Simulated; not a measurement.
# What PBE and PBE0 cost for W4Si2

W4Si2 has 6 atoms, and is taken here as neutral and with spin multiplicity 1. A run at the PBE0-D4/def2-TZVP level (234 basis functions) took 15 s, on 4 threads of an Arm Neoverse V1, building on an earlier run. Every run below took under a minute.

Neighbour distances: W–W 2.23 to 3.96 Å, W–Si 2.36 to 2.99 Å, Si–Si 2.76 Å. Single points, run with an electronic-structure code. Settings: def2-TZVP (234 functions); no search from other starts; core potential; started from an earlier run. Each run used 4 threads of an Arm Neoverse V1.

| Method | Energy (hartree) | HOMO–LUMO gap (eV) | Dipole (D) | Wall time | Notes |
| --- | --- | --- | --- | --- | --- |
| PBE-D4 | −847.18818 | 0.47 | 1.47 | 7.0 s | also forces |
| revPBE-D4 | −847.49047 | 0.50 | – | 5.5 s |  |
| B97M-V | −847.04497 | 0.53 | – | 29 s |  |
| r²SCAN-D4 | −847.32309 | 0.67 | – | 14 s |  |
| PBE0-D4 | −846.93844 | 1.77 | – | 15 s |  |

No ratio to PBE-D4 is drawn for B97M-V, r²SCAN-D4 or PBE0-D4, since the runs differ in settings.

The PBE0-D4 run was launched with `dft run in.yaml --threads 4 --pin off --events-out ev --progress --plain --max-ram 4787MiB`.

Times are wall-clock times, each measured once on a host shared with other jobs, which makes it rough. The times of the program are those of a development build of December 2026. The results hold for the settings shown, and need not be converged.
